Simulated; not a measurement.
# LiHF: results and run times by method

LiHF has 3 atoms, and is taken here with a charge of +1 and with spin multiplicity 1. A run at the MP2/aug-cc-pVTZ level needed 2.1 s, on 1 thread of an Arm Neoverse V2.

Neighbour distances: Li–H 1.83 Å. No bond of normal length joins LiH and F, which come within 1.96 Å. Single points with forces, computed with an electronic-structure code. Settings: aug-cc-pVTZ.
- HF: 0.57 s on 1 thread of an Intel Xeon Platinum 8375C (Ice Lake); energy −106.99136 hartree
- MP2: 2.1 s on 1 thread of an Arm Neoverse V2; energy −107.34965 hartree, correlation energy −0.35829 hartree

No cost ratio is given, since the runs differ in hardware.

The MP2 run was launched with `dft run input.yaml --threads 1 --pin off --max-ram 2560MiB --backend cpu --events-out ev --progress --plain --runs-dir out`.

Each time is the wall time of a single run on a host shared with other jobs, which makes it rough. The times of the program are those of a development build of December 2026. Unless noted, its times include a search for a lower state from other starts. Results belong to these settings; their convergence is not shown here.
